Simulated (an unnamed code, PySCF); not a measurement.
# C5H9ClO at 7 levels of theory: results, times and hardware

C5H9ClO (SMILES CCCCC(=O)Cl) has 16 atoms, and is taken here as neutral and with spin multiplicity 1. A run at the CCSD(T)/def2-SVP level (147 basis functions) finished in the unnamed code, on 4 threads of an Arm Neoverse V2.

Neighbour distances: C–Cl 1.80 Å, C–O 1.18 Å, C–C 1.50 to 1.52 Å, C–H 1.10 Å. NMR calculations, run with PySCF 2.14.0 (with in-house routines). Settings: pcSseg-1 (171 functions); density fitting. Each run used 1 thread of an AMD EPYC 7R43 (Zen 3).

| Method | Mean C shielding (ppm) | Mean H shielding (ppm) | HOMO–LUMO gap (eV) | Wall time |
| --- | --- | --- | --- | --- |
| BLYP | 111.9 | 29.84 | 4.98 | 28 s |
| OPBE | 126.2 | 29.73 | 5.06 | 28 s |
| PBE0 | 123.7 | 29.81 | 7.63 | 16 s |
| mPW1PW91 | 122.8 | 29.87 | 7.64 | 14 s |

At the same numerical settings on the same kind of machine, PBE0 took about 0.57 times as long as BLYP. A ratio under one can come from fewer iterations or a quieter host.

Another geometry was used too. Neighbour distances: C–Cl 1.82 Å, C–O 1.18 Å, C–C 1.51 to 1.53 Å, C–H 1.10 to 1.11 Å. Single points, run with the unnamed code. Hardware for each run: 4 threads of an Arm Neoverse V2.

| Method | Basis | Energy (hartree) | Correlation energy (hartree) | Notes |
| --- | --- | --- | --- | --- |
| MP2 | def2-TZVPP (354 functions) | −730.34369 | −1.27401 | 11 frozen orbitals |
| CCSD(T) | def2-SVP (147 functions) | −729.73054 | −1.12331 | 11 frozen orbitals |

Another geometry was used too. Neighbour distances: C–Cl 1.78 Å, C–O 1.18 Å, C–C 1.49 to 1.53 Å, C–H 1.09 Å. Single point, computed with the unnamed code. Settings: def2-SVP (147 functions); no search from other starts; r²SCAN-D4 on 4 threads of an Arm Neoverse V2. Result: energy −730.85975 hartree.

The CCSD(T)/def2-SVP run was launched with `dft run input.yaml --threads 4 --pin off --max-ram 7830MiB --events-out events.jsonl --progress --plain --runs-dir runs`.

Each time is the wall time of a single run on a shared host, where other jobs can slow it. The results hold for the settings shown, and need not be converged.
